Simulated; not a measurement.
# Si11AsN16H: results and run times by method

The system is a supercell of composition Si11AsN16H with a charge of +1 per cell. A run at the HSE06 level (29 atoms, 1×1×1 shifted k mesh) took 26 s, on 8 threads of an Arm Neoverse V2, building on an earlier run.

Cell: 29 atoms, edges of 7.663, 7.663 and 5.852 Å, angles of 90°, 90° and 120°, 10.26 Å³ per atom. Single points with forces, run with an electronic-structure code. Settings: a 1×1×1 shifted k mesh; spin-polarised; total moment held. Each run used 8 threads of an Arm Neoverse V2.

| Method | Basis | Gap (eV) | Largest force (eV/Å) | Net moment (μB) | Wall time | Notes |
| --- | --- | --- | --- | --- | --- | --- |
| LDA | PAW (an earlier set), 420 eV | 0.43 | 0.343 | 1.00 | 3.5 s |  |
| PBE | PAW (an earlier set), 550 eV | 0.60 | 0.017 | 1.00 | 3.8 s |  |
| r²SCAN | PAW (an earlier set), 500 eV | 1.13 | 0.388 | 1.00 | 6.5 s |  |
| HSE06 | PAW (an earlier set), 420 eV | 1.88 | 0.400 | 1.00 | 26 s | started from an earlier run; also populations, field gradients and analysis of states |

No ratio to PBE is drawn for r²SCAN or HSE06, since the runs differ in settings. The gap is 1.45 eV wider with HSE06 than with LDA.

The HSE06 run was launched with `dft run input.yaml --threads 8 --pin off --max-ram 18841MiB --backend cpu --events-out ev --progress --plain --runs-dir out`.

Each time is the wall time of a single run on a shared host, where other jobs can slow it. The program was a development build of December 2026, and later builds may differ in speed. With spin, its times can include a search for a lower state. Gaps lie between the cell's highest filled and lowest empty level on the k mesh. The 1×1×1 mesh is coarse, and a denser one would cost more. Results belong to these settings; their convergence is not shown here.
